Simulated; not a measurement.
# How long does r²SCAN take for C2HNSe?

C2HNSe (SMILES C#CN=[Se]) has 5 atoms, and is taken here as neutral and with spin multiplicity 1. A run at the r²SCAN-D4/def2-SVP level (79 basis functions) needed 1.9 s, on 1 thread of an AMD EPYC 7R43 (Zen 3). Every run below took under ten seconds.

Neighbour distances: N–Se 1.70 Å, C–N 1.28 Å, C–C 1.22 Å, C–H 1.05 Å. Single points, computed with an electronic-structure code. Each one ran with 1 thread of an AMD EPYC 7R43 (Zen 3).
- r²SCAN-D4 (def2-SVP, 79 functions; no search from other starts): 1.9 s; energy −2532.49769 hartree
- HF (STO-3G, 34 functions): 0.65 s; energy −2502.48999 hartree

No cost ratio is given, since the runs differ in settings.

The r²SCAN-D4/def2-SVP run was launched with `dft run input.yaml --threads 1 --pin off --max-ram 2610MiB --events-out events.jsonl --progress --plain --runs-dir runs`.

Each time is the wall time of a single run on a host shared with other jobs, which makes it rough. The times of the program are those of a development build of December 2026. Unless noted, its times include a search for a lower state from other starts. Results belong to these settings; their convergence is not shown here.
